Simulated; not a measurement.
# How long does CCSD(T) take for CFGeSn?

CFGeSn (SMILES [F][Ge]=[C]=[Sn]) has 4 atoms, and is taken here as neutral and with spin multiplicity 2. A run at the CCSD(T)/def2-SVP level (86 basis functions) took 3.2 min, on 1 thread of an Intel Xeon at 2.5 GHz (Skylake/Cascade Lake). Every run below took under five minutes.

Neighbour distances: Sn–C 2.01 Å, Ge–F 1.84 Å, Ge–C 1.96 Å. Single points, computed with an electronic-structure code. Settings: unrestricted. Each run used 1 thread of an Intel Xeon at 2.5 GHz (Skylake/Cascade Lake).

| Method | Basis | Energy (hartree) | Wall time | Notes |
| --- | --- | --- | --- | --- |
| r²SCAN-D4 | def2-SVP (86 functions) | −2428.81080 | 13 s | no search from other starts; core potential |
| HF | STO-3G (55 functions) | −8150.34055 | 38 s |  |

No ratio is drawn from the two times, since the runs differ in settings. ⟨S²⟩ of the unrestricted determinant reaches 1.55, against 0.75 for a pure spin state. A busy host probably lengthened the run of HF/STO-3G.

Another geometry was used too. Neighbour distances: Sn–C 2.01 Å, Ge–F 1.78 Å, Ge–C 1.90 Å. Single point, computed with an electronic-structure code. Settings: def2-SVP (86 functions); unrestricted; core potential. CCSD(T) (15 frozen orbitals) took 3.2 min on 1 thread of an Intel Xeon at 2.5 GHz (Skylake/Cascade Lake). Result: energy −2426.19557 hartree, correlation energy −0.61430 hartree.

⟨S²⟩ of the unrestricted determinant reaches 1.36, against 0.75 for a pure spin state. The T1 diagnostic reaches 0.054, so coupled cluster is less dependable here than usual.

The CCSD(T)/def2-SVP run was launched with `dft run input.yaml --threads 1 --pin off --max-ram 2610MiB --events-out events.jsonl --progress --plain --runs-dir runs`.

Each time is the wall time of a single run on a host shared with other jobs, which makes it rough. The program was a development build of December 2026, and later builds may differ in speed. Unless noted, its times include a search for a lower state from other starts. Results belong to these settings; their convergence is not shown here.
